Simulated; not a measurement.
# The cost of calculations on Ag7Cu2

Ag7Cu2 has 9 atoms, and is taken here as neutral and with spin multiplicity 2. A run at the PBE0-D4/def2-SVP level (279 basis functions) needed 37 s, on 6 threads of an Intel Xeon at 2.7 GHz, building on an earlier run. Every run below took under a minute.

Neighbour distances: Ag–Ag 2.77 to 2.96 Å, Ag–Cu 2.58 to 2.72 Å, Cu–Cu 2.43 Å. Single points, run with an electronic-structure code. Settings: def2-SVP (279 functions); unrestricted; no search from other starts; core potential; started from an earlier run. Each one ran with 6 threads of an Intel Xeon at 2.7 GHz.
- BLYP-D4: 15 s; energy −4309.57028 hartree
- PBE-D4: 12 s; energy −4309.21886 hartree
- r²SCAN-D4: 33 s; energy −4309.93681 hartree
- PBE0-D4: 37 s; energy −4309.05797 hartree

No ratio to PBE-D4 is drawn for r²SCAN-D4 or PBE0-D4, because of a start from an earlier run.

The PBE0-D4 run was launched with `dft run in.yaml --threads 6 --pin off --events-out ev --progress --plain --max-ram 7833MiB`.

Each time is the wall time of a single run on a host shared with other jobs, which makes it rough. The times of the program are those of a development build of December 2026. The results hold for the settings shown, and need not be converged.
